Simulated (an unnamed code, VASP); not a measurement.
What HSE06 cost for Zn8Ge5Si3P16

The system is a periodic cell of composition Zn8Ge5Si3P16. A run at the HSE06 level (64 atoms, 1×1×1 k mesh) needed 47 min in VASP, with 1 MPI rank on an Intel Xeon.

Starting cell: 64 atoms, space group P1, edges of 10.794, 10.794 and 10.608 Å, angles of 90°, 19.31 Å³ per atom. Relaxation of the atoms and part of the cell, run with the unnamed code. Further output: populations. Settings: plane waves to 420 eV with PAW; a 1×1×1 shifted k mesh; no spin polarisation; symmetry off. PBEsol result: relaxed volume 19.31 Å³/atom, gap 1.65 eV.

Another cell: 64 atoms, space group P1, edges of 10.795, 10.795 and 10.607 Å, angles of 90°, 19.31 Å³ per atom. Single point with forces, stress and fields on a grid, run with VASP 6.6.1. Settings: plane waves to 410 eV with PAW (Ge_d, P, Si, Zn); a 1×1×1 k mesh; no spin polarisation. HSE06 (PRECFOCK = Fast) took 47 min with 1 MPI rank on an Intel Xeon. Result: gap 1.99 eV, pressure 1.9 GPa, largest force 0.574 eV/Å.

The forces show that the atoms are well away from equilibrium. The time of HSE06 includes a first step with PBE, which took 6.6 min.

Each step of the HSE06 run was launched with:
    mpirun -np 1 vasp_gam > vasp.out

Times are wall-clock times, each measured once on a host shared with other jobs, which makes it rough. The unnamed code was a development build of December 2026. Gaps are read on the k mesh, which can miss the band edges. The results hold for the settings shown, and need not be converged.
